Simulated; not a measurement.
# BeH2O: results and run times by method

BeH2O has 4 atoms, and is taken here as neutral and with spin multiplicity 1. A run at the CCSD(T)/def2-TZVPP level (78 basis functions) took 3.3 s, on 1 thread of an Intel Xeon Platinum 8259CL (Cascade Lake). Every run below took under ten seconds.

Neighbour distances: Be–O 1.32 Å, Be–H 1.56 Å. Single points, computed with an electronic-structure code. Each one ran with 1 thread of an Intel Xeon Platinum 8259CL (Cascade Lake).
- PBE0 (def2-TZVPD, 80 functions; also forces): 1.1 s; energy −91.01898 hartree, HOMO–LUMO gap 5.08 eV, dipole 7.25 D
- CCSD(T) (def2-TZVPP, 78 functions; 1 frozen orbital): 3.3 s; energy −90.97471 hartree, correlation energy −0.37612 hartree

No cost ratio is given, since the runs differ in settings.

The CCSD(T)/def2-TZVPP run was launched with `dft run input.yaml --threads 1 --pin off --max-ram 2610MiB --events-out events.jsonl --progress --plain --runs-dir runs`.

Times are wall-clock times, each measured once on a host shared with other jobs, which makes it rough. The times of the program are those of a development build of December 2026. Unless noted, its times include a search for a lower state from other starts. Results belong to these settings; their convergence is not shown here.
